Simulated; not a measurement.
What PBE and CCSD(T) cost for CH4ClFGeO2

CH4ClFGeO2 (SMILES C[O][Ge]([OH])([F])[Cl]) has 10 atoms, and is taken here as neutral and with spin multiplicity 1. A run at the CCSD(T)/def2-TZVPP level (270 basis functions) took 6.5 s, on one NVIDIA H100 GPU and 2 threads of an AMD EPYC 7R13 (Zen 3). Every run below took under a minute.

Neighbour distances include: Ge–Cl 2.11 Å, Ge–F 1.72 Å, Ge–O 1.74 Å, C–O 1.42 Å. Single points, computed with an electronic-structure code.

Method     Basis                       Energy (hartree)  Correlation energy (hartree)  HOMO–LUMO gap (eV)  Dipole (D)  Wall time  Hardware                                            Notes
PBE-D4     def2-TZVPP (270 functions)  −2827.48002       –                             5.37                2.28        6.0 s      2 threads, AMD EPYC 7R13 (Zen 3)                    also forces
r²SCAN-D4  def2-TZVPP (270 functions)  −2828.11197       –                             6.11                2.35        9.5 s      2 threads, AMD EPYC 7R13 (Zen 3)                    also forces
B3LYP-D4   def2-TZVPP (270 functions)  −2828.35617       –                             7.49                2.35        13 s       2 threads, AMD EPYC 7R13 (Zen 3)                    also forces
PBE0-D4    def2-TZVPP (270 functions)  −2827.57358       –                             8.11                –           7.5 s      2 threads, AMD EPYC 7R13 (Zen 3)
ωB97M-V    def2-TZVPP (270 functions)  −2828.06125       –                             12.51               2.33        27 s       2 threads, AMD EPYC 7R13 (Zen 3)                    also forces
B2PLYP     def2-TZVPP (270 functions)  −2827.60607       –                             –                   –           17 s       2 threads, AMD EPYC 7R13 (Zen 3)                    18 frozen orbitals
MP2        def2-QZVPP (507 functions)  −2826.27036       −1.68912                      –                   –           5.5 s      1 × NVIDIA H100 + 2 threads, AMD EPYC 7R13 (Zen 3)  18 frozen orbitals
CCSD(T)    def2-TZVPP (270 functions)  −2825.91806       −1.40590                      –                   –           6.5 s      1 × NVIDIA H100 + 2 threads, AMD EPYC 7R13 (Zen 3)  18 frozen orbitals

No ratio to PBE-D4/def2-TZVPP is drawn for the higher levels, because of different hardware or settings or possibly different loads on the hosts.

Neighbour distances at the start include: Ge–Cl 2.06 Å, Ge–F 1.76 Å, Ge–O 1.71 to 1.74 Å, C–O 1.42 Å. Geometry optimisation, computed with an electronic-structure code. Settings: def2-TZVP (233 functions). PBE0-D4 took 31 s on one NVIDIA H100 GPU and 2 threads of an AMD EPYC 7R13 (Zen 3). Result: energy −2827.57087 hartree, dipole 2.39 D.

The CCSD(T)/def2-TZVPP run was launched with:
    dft run in.yaml --threads 2 --pin off --events-out ev --progress --plain --max-ram 22528MiB --backend cuda --devices 0, --max-vram 18GiB

Times are wall-clock times, each measured once on a host shared with other jobs, which makes it rough. Other jobs may have used the GPU too. The program was a development build of December 2026, and later builds may differ in speed. Unless noted, its times include a search for a lower state from other starts. Results belong to these settings; their convergence is not shown here.
